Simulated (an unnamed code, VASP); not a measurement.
# CdPb2As2 at 2 levels of theory: results, times and hardware

The system is a crystal of composition CdPb2As2. A relaxation of cell and atoms at the r²SCAN+rVV10 level (5 atoms, 6×6×6 k mesh) took 93 s in the unnamed code, on 2 threads of an Arm Neoverse V1.

Starting cell: 5 atoms, space group R-3m, edges of 9.301 Å, angles of 27°, 29.23 Å³ per atom. Relaxation of cell and atoms, computed with the unnamed code. Settings: plane waves to 500 eV with PAW; a 6×6×6 k mesh; no spin polarisation. r²SCAN+rVV10 took 93 s on 2 threads of an Arm Neoverse V1. Result: relaxed volume 29.50 Å³/atom, no gap.

The cell is the same as at the start above. Single point with forces and stress, run with VASP 6.6.1. Settings: plane waves to 520 eV with PAW (As, Cd, Pb_d); a 6×6×6 k mesh; no spin polarisation; PBEsol, with 1 MPI rank on an Intel Xeon. Result: no gap, pressure 0.1 GPa, largest force 0.037 eV/Å.

The r²SCAN+rVV10 run was launched with `dft run input.yaml --threads 2 --pin off --max-ram 2211MiB --backend cpu --events-out ev --progress --plain --runs-dir out`.

Each time is the wall time of a single run on a shared host, where other jobs can slow it. The times of the unnamed code are those of a development build of December 2026. The results hold for the settings shown, and need not be converged.
